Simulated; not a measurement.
# What LDA and CCSD(T) cost for CH3IO2Sn

CH3IO2Sn (SMILES O=[CH][SnH]([OH])[I]) has 8 atoms, and is taken here as neutral and with spin multiplicity 1. A run at the CCSD(T)/def2-TZVPP level (235 basis functions) finished in 4.5 min, on 4 threads of a virtual AMD Turin. Every run below took under five minutes.

Neighbour distances include: Sn–I 2.69 Å, Sn–O 1.95 Å, Sn–C 2.22 Å, C–O 1.19 Å. Single points, run with an electronic-structure code. Settings: core potential. Hardware for each run: 4 threads of a virtual AMD Turin.

| Method | Basis | Energy (hartree) | Correlation energy (hartree) | HOMO–LUMO gap (eV) | Dipole (D) | Wall time | Notes |
| --- | --- | --- | --- | --- | --- | --- | --- |
| LDA | def2-TZVPP (235 functions) | −700.29533 | – | 2.58 | – | 1.6 s |  |
| revPBE-D4 | def2-TZVPP (235 functions) | −702.53186 | – | 2.75 | – | 2.3 s |  |
| B97M-V | def2-TZVPP (235 functions) | −702.42155 | – | 3.34 | – | 8.5 s |  |
| r²SCAN-D4 | def2-TZVPP (235 functions) | −702.58664 | – | 3.14 | 2.33 | 3.8 s | also forces |
| BHLYP-D4 | def2-TZVPP (235 functions) | −702.27074 | – | 7.28 | – | 3.8 s |  |
| HSE06-D4 | def2-TZVPP (235 functions) | −702.28705 | – | 4.25 | – | 3.7 s |  |
| PBE0-D4 | def2-TZVPP (235 functions) | −702.29900 | – | 5.02 | – | 3.6 s |  |
| PBE-QIDH | def2-TZVPP (235 functions) | −701.91424 | – | – | – | 7.5 s | 11 frozen orbitals |
| MP2 | def2-QZVPP (425 functions) | −701.35591 | −1.87730 | – | – | 17 s | 11 frozen orbitals |
| RPA@PBE | def2-TZVPP (235 functions) | −701.42128 | −2.03035 | – | – | 7.5 s | 11 frozen orbitals |
| CCSD(T) | def2-TZVPP (235 functions) | −700.92988 | −1.46380 | – | – | 4.5 min | 11 frozen orbitals |

At the same numerical settings on the same kind of machine, PBE-QIDH/def2-TZVPP took about 4.7 times as long as LDA/def2-TZVPP, RPA@PBE/def2-TZVPP about 4.7 times and CCSD(T)/def2-TZVPP about 170 times. No ratio to LDA/def2-TZVPP is drawn for r²SCAN-D4/def2-TZVPP or MP2/def2-QZVPP, since the runs differ in settings.

Times are wall-clock times, each measured once on a host shared with other jobs, which makes it rough. The program was a development build of December 2026, and later builds may differ in speed. Unless noted, its times include a search for a lower state from other starts. Results belong to these settings; their convergence is not shown here.
